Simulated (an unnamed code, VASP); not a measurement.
# Ga4SbAs3 at 3 levels of theory: results, times and hardware

The system is a crystal of composition Ga4SbAs3. A run at the HSE06 level (8 atoms, 4×4×2 k mesh) took 2.9 min in the unnamed code, on 4 threads of an Arm Neoverse V1.

Cell: 8 atoms, space group P-4m2, edges of 4.096, 4.096 and 11.538 Å, angles of 90°, 24.20 Å³ per atom. Single points with forces, stress and bands on a path, run with the unnamed code. Settings: no spin polarisation. Each one ran with 4 threads of an Arm Neoverse V1.

| Method | Basis | k mesh | Gap (eV) | Pressure (GPa) | Largest force (eV/Å) | Wall time | Notes |
| --- | --- | --- | --- | --- | --- | --- | --- |
| PBE | PAW, 420 eV | 6×6×2 | 0.10 | 2.5 | 0.012 | 26 s | also fields on a grid |
| r²SCAN | PAW, 500 eV | 6×6×2 | 0.54 | 0.0 | 0.001 | 16 s |  |
| HSE06 | PAW, 420 eV | 4×4×2 | 0.93 | 0.5 | 0.018 | 2.9 min | also fields on a grid |

No ratio to PBE is drawn for r²SCAN or HSE06, since the runs differ in settings.

Starting cell: 8 atoms, space group P-4m2, edges of 4.153, 4.153 and 11.712 Å, angles of 90°, 25.25 Å³ per atom. Relaxation of cell and atoms, run with VASP 6.6.1. Settings: plane waves to 550 eV with PAW (As, Ga_d, Sb); a 6×6×2 k mesh; no spin polarisation. r²SCAN result: relaxed volume 24.23 Å³/atom, gap 0.51 eV.

The HSE06 run was launched with `dft run input.yaml --threads 4 --pin off --max-ram 6451MiB --backend cpu --events-out ev --progress --plain --runs-dir out`.

Each time is the wall time of a single run on a host shared with other jobs, which makes it rough. The times of the unnamed code are those of a development build of December 2026. Gaps are read on the k mesh, which can miss the band edges. The results hold for the settings shown, and need not be converged.
